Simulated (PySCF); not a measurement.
# CH8OSSi2: results and run times by method

CH8OSSi2 (SMILES CS[SiH](O)[SiH3]) has 13 atoms, and is taken here as neutral and with spin multiplicity 1. An NMR calculation at the B3LYP/pcSseg-1 level (146 basis functions) needed 13 s in PySCF, on 1 thread of an Arm Neoverse V1. Every run below took under a minute.

Neighbour distances include: Si–S 2.15 Å, Si–Si 2.33 Å, C–S 1.82 Å, Si–O 1.66 Å. NMR calculations, computed with PySCF 2.14.0 (with in-house routines). Settings: pcSseg-1 (146 functions); density fitting. Each run used 1 thread of an Arm Neoverse V1.

| Method | Mean C shielding (ppm) | Mean H shielding (ppm) | HOMO–LUMO gap (eV) | Wall time |
| --- | --- | --- | --- | --- |
| BLYP | 160.7 | 28.51 | 4.48 | 19 s |
| PBE | 166.2 | 28.29 | 4.48 | 19 s |
| B3LYP | 165.6 | 28.57 | 6.10 | 13 s |
| PBE0 | 171.5 | 28.42 | 6.52 | 16 s |
| mPW1PW91 | 170.5 | 28.48 | 6.55 | 17 s |

At the same numerical settings on the same kind of machine, PBE0 took about 0.83 times as long as PBE. A ratio under one can come from fewer iterations or a quieter host.

Times are wall-clock times, each measured once on a host shared with other jobs, which makes it rough. The results hold for the settings shown, and need not be converged.
